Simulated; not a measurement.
# CH5BOSi at 2 levels of theory: results, times and hardware

CH5BOSi (SMILES B[Si](C)=O) has 9 atoms, and is taken here as neutral and with spin multiplicity 1. A run at the r²SCAN-D4/def2-SVP level (85 basis functions) finished in 0.62 s, on 2 threads of an Intel Xeon 6975P-C (Granite Rapids). Every run below took under ten seconds.

Neighbour distances include: Si–O 1.52 Å, Si–C 1.91 Å, B–Si 1.95 Å, C–H 1.09 Å. Single points, run with an electronic-structure code. Each one ran with 2 threads of an Intel Xeon 6975P-C (Granite Rapids).

| Method | Basis | Energy (hartree) | Wall time | Notes |
| --- | --- | --- | --- | --- |
| r²SCAN-D4 | def2-SVP (85 functions) | −430.33179 | 0.62 s | no search from other starts |
| HF | STO-3G (29 functions) | −424.04529 | 0.08 s |  |

No cost ratio is given, since the runs differ in settings.

The r²SCAN-D4/def2-SVP run was launched with `dft run input.yaml --threads 2 --pin off --max-ram 4350MiB --events-out events.jsonl --progress --plain --runs-dir runs`.

Each time is the wall time of a single run on a host shared with other jobs, which makes it rough. The times of the program are those of a development build of December 2026. Unless noted, its times include a search for a lower state from other starts. Results belong to these settings; their convergence is not shown here.
